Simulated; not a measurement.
# Si4Br3: results and run times by method

The system is a crystal of composition Si4Br3. A run at the r²SCAN level (14 atoms, 12×12×1 k mesh) finished in 58 s, on 1 thread of an Arm Neoverse V2. Every run below took under a minute.

Cell: 14 atoms, space group P-3m1, edges of 3.948, 3.948 and 29.695 Å, angles of 90°, 90° and 120°, 28.63 Å³ per atom. Single points with forces and stress, run with an electronic-structure code. Settings: no spin polarisation. Each run used 1 thread of an Arm Neoverse V2.
- PBE (plane waves to 420 eV with PAW; 6×6×1 mesh): 11 s; gap 1.02 eV, pressure 0.0 GPa, largest force 0.010 eV/Å
- r²SCAN (plane waves to 500 eV with PAW; 12×12×1 mesh): 58 s; gap 1.24 eV, pressure −1.3 GPa, largest force 0.183 eV/Å

No ratio is drawn from the two times, since the runs differ in settings.

The r²SCAN run was launched with `dft run input.yaml --threads 1 --pin off --max-ram 2560MiB --backend cpu --events-out ev --progress --plain --runs-dir out`.

Each time is the wall time of a single run on a shared host, where other jobs can slow it. The times of the program are those of a development build of December 2026. Gaps are read on the k mesh, which can miss the band edges. Results belong to these settings; their convergence is not shown here.
